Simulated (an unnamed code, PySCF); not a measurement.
# What CCSD(T) cost for C3H3F3

C3H3F3 has 9 atoms, and is taken here with a charge of +1 and with spin multiplicity 2. A run at the CCSD(T)/cc-pVDZ level (99 basis functions) needed 81 s in the unnamed code, on 1 thread of an Intel Xeon Platinum 8259CL (Cascade Lake).

Neighbour distances: C–F 1.34 to 1.38 Å, C–C 1.33 to 1.48 Å, C–H 1.09 to 1.10 Å. Single point, run with the unnamed code. Settings: cc-pVDZ (99 functions); unrestricted. CCSD(T) (6 frozen orbitals) took 81 s on 1 thread of an Intel Xeon Platinum 8259CL (Cascade Lake). Result: energy −414.26995 hartree, correlation energy −0.98070 hartree.

Another geometry was used too. Neighbour distances: C–F 1.33 to 1.38 Å, C–C 1.32 to 1.48 Å, C–H 1.08 to 1.09 Å. Single point, computed with PySCF 2.14.0. Settings: ANO-RCC-VDZP (99 functions); unrestricted; sfX2C; MP2 (6 frozen orbitals). Result: energy −414.65540 hartree, correlation energy −0.93261 hartree.

The CCSD(T)/cc-pVDZ run was launched with `dft run run.yaml --threads 1 --pin off --max-ram 2610MiB --events-out events.jsonl --progress --plain --runs-dir runs`.

Each time is the wall time of a single run on a shared host, where other jobs can slow it. The unnamed code was a development build of December 2026, and later builds may differ in speed. Unless noted, its times include a search for a lower state from other starts. Results belong to these settings; their convergence is not shown here.
